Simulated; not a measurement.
# Timings for SnN2H8Cl6: PBE, HSE06 and more

The system is a crystal of composition SnN2H8Cl6. A run at the HSE06 level (17 atoms, 4×4×4 k mesh) took 38 s, on one NVIDIA H100 GPU and 4 threads of an AMD EPYC 7R13 (Zen 3). Every run below took under five minutes.

Cell: 17 atoms, space group Fm-3m, edges of 7.015 Å, angles of 60°, 14.36 Å³ per atom. Single points with forces, stress and bands on a path, computed with an electronic-structure code. Settings: a 4×4×4 k mesh; no spin polarisation. Hardware for each run: one NVIDIA H100 GPU and 4 threads of an AMD EPYC 7R13 (Zen 3).

| Method | Basis | Gap (eV) | Pressure (GPa) | Largest force (eV/Å) | Wall time | Notes |
| --- | --- | --- | --- | --- | --- | --- |
| PBE | PAW, 420 eV | 2.34 | 2.8 | 0.285 | 2.0 s | also fields on a grid |
| r²SCAN | PAW, 500 eV | 2.81 | 0.7 | 0.050 | 2.4 s |  |
| HSE06 | PAW, 420 eV | 3.64 | 0.9 | 0.149 | 38 s |  |
| PBE0 | PAW, 420 eV | 4.37 | 0.8 | 0.157 | 66 s |  |

No ratio to PBE is drawn for r²SCAN, HSE06 or PBE0, since the runs differ in settings. The gap is 1.30 eV wider with HSE06 than with PBE.

Starting cell: 17 atoms, space group Fm-3m, edges of 7.063 Å, angles of 60°, 14.66 Å³ per atom. Relaxation of cell and atoms, run with an electronic-structure code. Settings: plane waves to 500 eV with PAW; a 4×4×4 k mesh; no spin polarisation. r²SCAN+rVV10 took 11 s on one NVIDIA H100 GPU and 4 threads of an AMD EPYC 7R13 (Zen 3). Result: relaxed volume 14.36 Å³/atom, gap 2.78 eV.

Times are wall-clock times, each measured once on a host shared with other jobs, which makes it rough. Other jobs may have used the GPU too. The program was a development build of December 2026, and later builds may differ in speed. Gaps are read on the k mesh, which can miss the band edges. The results hold for the settings shown, and need not be converged.
